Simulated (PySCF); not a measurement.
# C3H5AlS at 5 levels of theory: results, times and hardware

C3H5AlS has 10 atoms, and is taken here as neutral and with spin multiplicity 1. An NMR calculation at the B3LYP/pcSseg-2 level (264 basis functions) took 21 s in PySCF, on 1 thread of an AMD EPYC 7R43 (Zen 3).

Neighbour distances include: Al–S 2.28 Å, C–S 1.85 Å, Al–C 2.41 to 2.43 Å, C–C 1.22 to 1.45 Å. NMR calculations, run with PySCF 2.14.0 (with in-house routines). Settings: pcSseg-2 (264 functions); density fitting. Each one ran with 1 thread of an AMD EPYC 7R43 (Zen 3).
- BP86: 34 s; mean C shielding 116.4 ppm, mean H shielding 27.11 ppm, HOMO–LUMO gap 3.24 eV
- PBE: 42 s; mean C shielding 116.4 ppm, mean H shielding 27.04 ppm, HOMO–LUMO gap 3.22 eV
- B3LYP: 21 s; mean C shielding 116.4 ppm, mean H shielding 27.44 ppm, HOMO–LUMO gap 4.86 eV
- PBE0: 21 s; mean C shielding 120.7 ppm, mean H shielding 27.28 ppm, HOMO–LUMO gap 5.30 eV
- WP04: 21 s; mean C shielding 111.0 ppm, mean H shielding 28.13 ppm, HOMO–LUMO gap 4.46 eV

At the same numerical settings on the same kind of machine, PBE0 took about 0.51 times as long as PBE. A ratio under one can come from fewer iterations or a quieter host.

Each time is the wall time of a single run on a host shared with other jobs, which makes it rough. The results hold for the settings shown, and need not be converged.
